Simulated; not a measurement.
# What BLYP and CCSD(T) cost for C3H8Si2

C3H8Si2 (SMILES C=C=C([SiH3])[SiH3]) has 13 atoms, and is taken here as neutral and with spin multiplicity 1. A run at the CCSD(T)/def2-TZVPP level (289 basis functions) needed 3.4 min, on 4 threads of an Arm Neoverse V2. Every run below took under five minutes.

Neighbour distances: Si–C 1.87 Å, C–C 1.30 Å, Si–H 1.48 to 1.49 Å, C–H 1.08 Å. Single points, run with an electronic-structure code. Each one ran with 4 threads of an Arm Neoverse V2.

| Method | Basis | Energy (hartree) | Correlation energy (hartree) | HOMO–LUMO gap (eV) | Dipole (D) | Wall time | Notes |
| --- | --- | --- | --- | --- | --- | --- | --- |
| BLYP-D4 | def2-TZVPP (289 functions) | −698.07478 | – | 4.70 | – | 2.7 s |  |
| revPBE-D4 | def2-TZVPP (289 functions) | −697.99233 | – | 4.71 | – | 2.5 s |  |
| B97M-V | def2-TZVPP (289 functions) | −697.97466 | – | 5.17 | – | 11 s |  |
| r²SCAN-D4 | def2-TZVPP (289 functions) | −697.99060 | – | 5.09 | 0.61 | 6.0 s | also forces |
| CAM-B3LYP-D4 | def2-TZVPP (289 functions) | −698.06653 | – | 9.23 | – | 4.5 s |  |
| HSE06-D4 | def2-TZVPP (289 functions) | −697.70708 | – | 6.00 | – | 4.2 s |  |
| PBE0-D4 | def2-TZVPP (289 functions) | −697.72829 | – | 6.77 | – | 3.9 s |  |
| B2PLYP | def2-TZVPP (289 functions) | −697.76248 | – | – | – | 7.0 s | 13 frozen orbitals |
| MP2 | def2-QZVPP (551 functions) | −696.93205 | −0.77117 | – | – | 30 s | 13 frozen orbitals |
| RPA@PBE | def2-TZVPP (289 functions) | −697.35883 | −1.28515 | – | – | 6.5 s | 13 frozen orbitals |
| CCSD(T) | def2-TZVPP (289 functions) | −696.95585 | −0.81811 | – | – | 3.4 min | 13 frozen orbitals |

On like hardware and at like settings, B2PLYP/def2-TZVPP took about 2.6 times as long as BLYP-D4/def2-TZVPP, RPA@PBE/def2-TZVPP about 2.4 times and CCSD(T)/def2-TZVPP about 77 times. No ratio to BLYP-D4/def2-TZVPP is drawn for r²SCAN-D4/def2-TZVPP or MP2/def2-QZVPP, since the runs differ in settings.

Times are wall-clock times, each measured once on a host shared with other jobs, which makes it rough. The times of the program are those of a development build of December 2026. Unless noted, its times include a search for a lower state from other starts. Results belong to these settings; their convergence is not shown here.
